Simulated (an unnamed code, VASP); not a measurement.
# B16As15: results and run times by method

The system is a supercell of composition B16As15. A run at the HSE06 level (31 atoms, 1×1×1 shifted k mesh) finished in 40 min in VASP, with 1 MPI rank on a virtual AMD Turin.

Cell: 31 atoms, edges of 8.330 Å, angles of 109.5°, 14.35 Å³ per atom. Single points with forces, stress and populations, computed with VASP 6.6.1. Settings: plane waves to 420 eV with PAW (As, B); spin-polarised; total moment held.

| Method | k mesh | Pressure (GPa) | Largest force (eV/Å) | Net moment (μB) | Wall time | Hardware | Notes |
| --- | --- | --- | --- | --- | --- | --- | --- |
| PBE | 1×1×1 | 0.6 | 0.278 | 1.00 | 3.7 min | 1 MPI rank, Intel Xeon (Emerald Rapids) |  |
| HSE06 | 1×1×1 shifted | −3.7 | 0.133 | 1.00 | 40 min | 1 MPI rank, virtual AMD Turin | PRECFOCK = Fast; also field gradients |

No cost ratio is given, since the runs differ in hardware and settings. The time of HSE06 includes a first step with PBE, which took 4.1 min. A busy host probably lengthened the run of HSE06.

The cell is the same as above. Single points with forces, run with the unnamed code. Settings: a 1×1×1 shifted k mesh; spin-polarised; total moment held. Hardware for each run: 8 threads of an Intel Xeon 6975P-C (Granite Rapids).

| Method | Basis | Gap (eV) | Largest force (eV/Å) | Net moment (μB) |
| --- | --- | --- | --- | --- |
| PBE | PAW (an earlier set), 550 eV | 0.07 | 0.006 | 1.00 |
| r²SCAN | PAW (an earlier set), 500 eV | 0.23 | 0.127 | 1.00 |

Each step of the HSE06 run was launched with `mpirun -np 1 vasp_std > vasp.out`.

Times are wall-clock times, each measured once on a host shared with other jobs, which makes it rough. The unnamed code was a development build of December 2026. Gaps lie between the cell's highest filled and lowest empty level on the k mesh. The 1×1×1 mesh is coarse, and a denser one would cost more. The results hold for the settings shown, and need not be converged.
